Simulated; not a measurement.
# Timings for Li62Sn2S32: r²SCAN and HSE06

The system is a supercell of composition Li62Sn2S32. A run at the HSE06 level (96 atoms, 1×1×1 shifted k mesh) finished in 37 s, on one NVIDIA H100 GPU and 4 threads of an AMD EPYC 7R13 (Zen 3). Every run below took under a minute.

Cell: 96 atoms, edges of 11.314 Å, angles of 90°, 15.09 Å³ per atom. Single points with forces, populations and analysis of states, computed with an electronic-structure code. Settings: a 1×1×1 shifted k mesh; no spin polarisation; symmetry off. Each run used one NVIDIA H100 GPU and 4 threads of an AMD EPYC 7R13 (Zen 3).

| Method | Basis | Gap (eV) | Largest force (eV/Å) | Wall time |
| --- | --- | --- | --- | --- |
| r²SCAN | PAW, 500 eV | 1.65 | 0.070 | 12 s |
| HSE06 | PAW, 420 eV | 2.00 | 0.065 | 37 s |

No cost ratio is given, since the runs differ in settings.

The HSE06 run was launched with `dft run in.yaml --threads 4 --pin off --max-ram 42750MiB --runs-dir r --events-out ev --progress --plain --backend cuda --devices 0, --max-vram 37GiB`.

Each time is the wall time of a single run on a host shared with other jobs, which makes it rough. Other jobs may have used the GPU too. The program was a development build of December 2026, and later builds may differ in speed. Gaps lie between the cell's highest filled and lowest empty level on the k mesh. The results hold for the settings shown, and need not be converged.
